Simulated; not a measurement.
# What PBEsol and HSE06 cost for Ta8CuO20

The system is a supercell of composition Ta8CuO20. A run at the HSE06 level (29 atoms, 1×1×1 shifted k mesh) took 16 s, on one NVIDIA H100 GPU and 2 threads of an AMD EPYC 7R13 (Zen 3). Every run below took under a minute.

Cell: 29 atoms, edges of 12.505, 6.727 and 13.272 Å, angles of 68.6°, 30.1° and 81.3°, 16.82 Å³ per atom. Single points with forces, computed with an electronic-structure code. Settings: spin-polarised; total moment held. Hardware for each run: one NVIDIA H100 GPU and 2 threads of an AMD EPYC 7R13 (Zen 3).
- PBEsol (plane waves to 420 eV with PAW (an earlier set); 2×2×2 shifted mesh): 7.8 s; no gap, largest force 0.218 eV/Å, net moment 1.00 μB
- r²SCAN (plane waves to 500 eV with PAW (an earlier set); 1×1×1 shifted mesh): 9.3 s; gap 0.30 eV, largest force 0.148 eV/Å, net moment 1.00 μB
- HSE06 (plane waves to 420 eV with PAW (an earlier set); 1×1×1 shifted mesh): 16 s; gap 0.68 eV, largest force 0.289 eV/Å, net moment 1.00 μB

No ratio to PBEsol is drawn for r²SCAN or HSE06, since the runs differ in settings. At one k point in this cell, the results of HSE06 may be off.

Times are wall-clock times, each measured once on a host shared with other jobs, which makes it rough. Other jobs may have used the GPU too. The times of the program are those of a development build of December 2026. With spin, its times can include a search for a lower state. Gaps lie between the cell's highest filled and lowest empty level on the k mesh. The 1×1×1 and 2×2×2 meshes are coarse, and a denser one would cost more. The results hold for the settings shown, and need not be converged.
